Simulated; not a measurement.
# The cost of calculations on C2H3AgO2

C2H3AgO2 has 8 atoms, and is taken here as neutral and with spin multiplicity 1. A run at the CCSD(T)/def2-TZVP level (182 basis functions) took 1.8 min, on 4 threads of an Arm Neoverse V2, building on an earlier run. Every run below took under five minutes.

Neighbour distances: Ag–O 1.96 Å, Ag–C 1.98 Å, C–O 1.13 to 1.39 Å, C–H 1.11 Å. Single points, run with an electronic-structure code. Settings: no search from other starts. Each run used 4 threads of an Arm Neoverse V2.

| Method | Basis | Energy (hartree) | Correlation energy (hartree) | HOMO–LUMO gap (eV) | Wall time | Notes |
| --- | --- | --- | --- | --- | --- | --- |
| PBE-D4 | def2-TZVP (182 functions) | −375.30669 | – | 1.98 | 1.5 s | core potential; started from an earlier run |
| revPBE-D4 | def2-TZVP (182 functions) | −375.55148 | – | 2.00 | 1.4 s | core potential; started from an earlier run |
| r²SCAN-D4 | def2-TZVP (182 functions) | −375.47363 | – | 2.27 | 2.9 s | core potential; started from an earlier run |
| HF | STO-3G (50 functions) | −5370.79907 | – | 10.18 | 0.25 s |  |
| LC-ωPBE | def2-TZVP (182 functions) | −375.40773 | – | 8.70 | 2.3 s | core potential; started from an earlier run |
| ωB97M-V | def2-TZVP (182 functions) | −375.39269 | – | 8.16 | 6.5 s | core potential; started from an earlier run |
| ωB97X-V | def2-TZVP (182 functions) | −375.42949 | – | 8.32 | 6.0 s | core potential; started from an earlier run |
| RPA@PBE | def2-TZVP (182 functions) | −375.17456 | −1.87624 | – | 3.9 s | 4 frozen orbitals; core potential; started from an earlier run |
| CCSD(T) | def2-TZVP (182 functions) | −374.70019 | −1.31411 | – | 1.8 min | 4 frozen orbitals; core potential; started from an earlier run |

No ratio to PBE-D4/def2-TZVP is drawn for the higher levels, because of a start from an earlier run.

The CCSD(T)/def2-TZVP run was launched with `dft run in.yaml --threads 4 --pin off --events-out ev --progress --plain --max-ram 3916MiB`.

Times are wall-clock times, each measured once on a host shared with other jobs, which makes it rough. The program was a development build of December 2026, and later builds may differ in speed. Results belong to these settings; their convergence is not shown here.
